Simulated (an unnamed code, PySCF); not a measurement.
# The cost of calculations on C4H6NP

C4H6NP (SMILES C#CP(N)C=C) has 12 atoms, and is taken here as neutral and with spin multiplicity 1. An NMR calculation at the PBE0/6-311G** level (152 basis functions) finished in 22 s in PySCF, on 1 thread of an Arm Neoverse V1.

Neighbour distances include: P–N 1.70 Å, C–P 1.79 to 1.83 Å, C–C 1.20 to 1.32 Å, N–H 1.01 Å. NMR calculations, computed with PySCF 2.14.0 (with in-house routines). Settings: density fitting. Each one ran with 1 thread of an Arm Neoverse V1.
- BLYP (pcSseg-1, 139 functions; continuum solvent, acetone): 9.2 s; mean C shielding 62.9 ppm, mean H shielding 27.55 ppm, HOMO–LUMO gap 4.69 eV
- PBE0 (6-311G**, 152 functions; continuum solvent, chloroform): 22 s; mean C shielding 74.5 ppm, mean H shielding 27.79 ppm, HOMO–LUMO gap 6.68 eV

No ratio is drawn from the two times, since the runs differ in settings.

Neighbour distances include: P–N 1.70 Å, C–P 1.79 to 1.83 Å, C–C 1.20 to 1.32 Å, N–H 1.01 Å. Single point, run with the unnamed code. Settings: def2-SVP (118 functions); no search from other starts; r²SCAN-D4 on 2 threads of an AMD EPYC 9R14 (Zen 4). Result: energy −551.62776 hartree.

The r²SCAN-D4/def2-SVP run was launched with `dft run input.yaml --threads 2 --pin off --max-ram 4350MiB --events-out events.jsonl --progress --plain --runs-dir runs`.

Times are wall-clock times, each measured once on a host shared with other jobs, which makes it rough. Results belong to these settings; their convergence is not shown here.
